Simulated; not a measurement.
# Timings for NdN3H6: PBE, CCSD(T) and more

NdN3H6 has 10 atoms, and is taken here as neutral and with spin multiplicity 4, which need not be its ground state. A run at the CCSD(T)/def2-SVP level (150 basis functions) finished in 6.2 min, on 4 threads of an Arm Neoverse V2, building on an earlier run. Every run below took under ten minutes.

Neighbour distances: Nd–N 2.23 Å, N–H 1.03 Å. Single points, computed with an electronic-structure code. Settings: unrestricted; no search from other starts; core potential; started from an earlier run. Each one ran with 4 threads of an Arm Neoverse V2.

| Method | Basis | Energy (hartree) | Correlation energy (hartree) | Dipole (D) | Wall time | Notes |
| --- | --- | --- | --- | --- | --- | --- |
| LDA | def2-TZVP (222 functions) | −727.40413 | – | – | 8.5 s |  |
| PBE-D4 | def2-TZVP (222 functions) | −729.19102 | – | 0.77 | 36 s | also forces |
| r²SCAN-D4 | def2-TZVP (222 functions) | −729.38609 | – | 0.87 | 2.4 min | also forces |
| B3LYP-D4 | def2-TZVP (222 functions) | −729.49598 | – | – | 37 s |  |
| BHLYP-D4 | def2-TZVP (222 functions) | −729.11827 | – | – | 56 s |  |
| PBE0-D4 | def2-TZVP (222 functions) | −729.15625 | – | – | 43 s |  |
| B2PLYP | def2-TZVP (222 functions) | −728.98323 | – | – | 77 s | 7 frozen orbitals |
| MP2 | def2-TZVP (222 functions) | −728.24695 | −1.54830 | – | 21 s | 7 frozen orbitals |
| RPA@PBE | def2-TZVP (222 functions) | −728.82603 | −2.25234 | – | 30 s | 7 frozen orbitals |
| CCSD(T) | def2-SVP (150 functions) | −727.86691 | −1.39708 | – | 6.2 min | 7 frozen orbitals |

No ratio to PBE-D4/def2-TZVP is drawn for the higher levels, because of different settings or a start from an earlier run.

The CCSD(T)/def2-SVP run was launched with `dft run in.yaml --threads 4 --pin off --events-out ev --progress --plain --max-ram 8704MiB`.

Times are wall-clock times, each measured once on a host shared with other jobs, which makes it rough. The program was a development build of December 2026, and later builds may differ in speed. Results belong to these settings; their convergence is not shown here.
